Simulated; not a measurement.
# Timings for C4H8F2OS: r²SCAN, CCSD(T) and more

C4H8F2OS (SMILES CCOC(F)(F)CS) has 16 atoms, and is taken here as neutral and with spin multiplicity 1. A run at the CCSD(T)/def2-SVP level (156 basis functions) finished in 58 s, on 4 threads of an Arm Neoverse V1.

Neighbour distances include: C–S 1.82 Å, C–F 1.37 to 1.38 Å, C–O 1.35 to 1.44 Å, C–C 1.52 Å. Single points, computed with an electronic-structure code. Hardware for each run: 4 threads of an Arm Neoverse V1.
- MP2 (def2-TZVPP, 371 functions; 12 frozen orbitals): 12 s; energy −829.19028 hartree, correlation energy −1.58795 hartree
- CCSD(T) (def2-SVP, 156 functions; 12 frozen orbitals): 58 s; energy −828.29516 hartree, correlation energy −1.34243 hartree

No cost ratio is given, since the runs differ in settings.

Another geometry was used too. Neighbour distances include: C–S 1.82 Å, C–F 1.37 to 1.38 Å, C–O 1.34 to 1.44 Å, C–C 1.52 Å. Single point, computed with an electronic-structure code. Settings: def2-SVP (156 functions); no search from other starts. r²SCAN-D4 took 2.2 s on 4 threads of an Arm Neoverse V1. Result: energy −829.66122 hartree.

The CCSD(T)/def2-SVP run was launched with `dft run input.yaml --threads 4 --pin off --max-ram 7830MiB --events-out events.jsonl --progress --plain --runs-dir runs`.

Times are wall-clock times, each measured once on a shared host, where other jobs can slow it. The program was a development build of December 2026, and later builds may differ in speed. Unless noted, its times include a search for a lower state from other starts. Results belong to these settings; their convergence is not shown here.
